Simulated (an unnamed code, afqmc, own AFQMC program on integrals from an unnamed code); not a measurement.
# The cost of calculations on NaSe

NaSe has 2 atoms, and is taken here as neutral and with spin multiplicity 2. A run at the full CI/cc-pVDZ level (45 basis functions) took 1.8 min in the unnamed code, on 1 thread of an AMD EPYC 7B13 (Zen 3).

Neighbour distances: Na–Se 2.60 Å. Single points, computed with the unnamed code. Each run used 1 thread of an AMD EPYC 7B13 (Zen 3).

| Method | Basis | Energy (hartree) | Correlation energy (hartree) | Wall time | Notes |
| --- | --- | --- | --- | --- | --- |
| PBE | cc-pVTZ (77 functions) | −2563.42374 | – | 8.0 s | unrestricted |
| r²SCAN | cc-pVTZ (77 functions) | −2563.86093 | – | 16 s | unrestricted |
| HF | cc-pVTZ (77 functions) | −2561.78118 | – | 2.4 s | unrestricted |
| B3LYP | cc-pVTZ (77 functions) | −2563.95435 | – | 5.5 s | unrestricted |
| PBE0 | cc-pVTZ (77 functions) | −2563.51721 | – | 4.3 s | unrestricted |
| ωB97M-V | cc-pVTZ (77 functions) | −2563.75599 | – | 17 s | unrestricted |
| B2PLYP | cc-pVTZ (77 functions) | −2563.37195 | – | 5.5 s | 19 frozen orbitals; unrestricted |
| RPA@PBE | cc-pVTZ (77 functions) | −2562.00755 | −0.24755 | 12 s | 19 frozen orbitals; unrestricted |
| SC-NEVPT2(5,8) | 6-31G (42 functions) | −2561.40462 | – | 15 s | frozen core; restricted open-shell; also forces |
| CCSD(T) | cc-pVTZ (77 functions) | −2561.93713 | −0.15596 | 20 s | 19 frozen orbitals; unrestricted |
| CCSDT(Q) | cc-pVTZ (77 functions) | −2561.93805 | −0.15687 | 65 s | 19 frozen orbitals; unrestricted |
| full CI | cc-pVDZ (45 functions) | −2561.81175 | – | 1.8 min | 19 frozen orbitals; restricted open-shell |

No ratio to PBE/cc-pVTZ is drawn for the higher levels, because of different settings or searches for a lower state. CCSDT(Q)/cc-pVTZ lies 0.92 millihartree below CCSD(T)/cc-pVTZ.

The geometry is the same as above. Single point, run with afqmc (an in-house AFQMC program). Settings: 6-31G (40 functions); unrestricted; 7 correlated electrons; integrals made beforehand. AFQMC/HF (phaseless, with the HF trial state; statistical error 0.79 millihartree) result: energy −2561.41131 hartree.

Another geometry was used too. Neighbour distances: Na–Se 2.78 Å. Single points, run with the unnamed code. Settings: aug-cc-pVDZ (63 functions); unrestricted. Hardware for each run: 1 thread of an Arm Neoverse V1.

| Method | Energy (hartree) | Correlation energy (hartree) | Wall time | Notes |
| --- | --- | --- | --- | --- |
| PBE | −2563.34673 | – | 18 s |  |
| MP2 | −2561.80666 | −0.10323 | 1.9 s | 19 frozen orbitals |

No cost ratio is given, because of searches for a lower state.

The full CI/cc-pVDZ run was launched with `dft run in.yaml --threads 1 --pin off --events-out ev --progress --plain --max-ram 2393MiB`.

Each time is the wall time of a single run on a host shared with other jobs, which makes it rough. The unnamed code was a development build of December 2026, and later builds may differ in speed. Unless noted, its times include a search for a lower state from other starts. The results hold for the settings shown, and need not be converged.
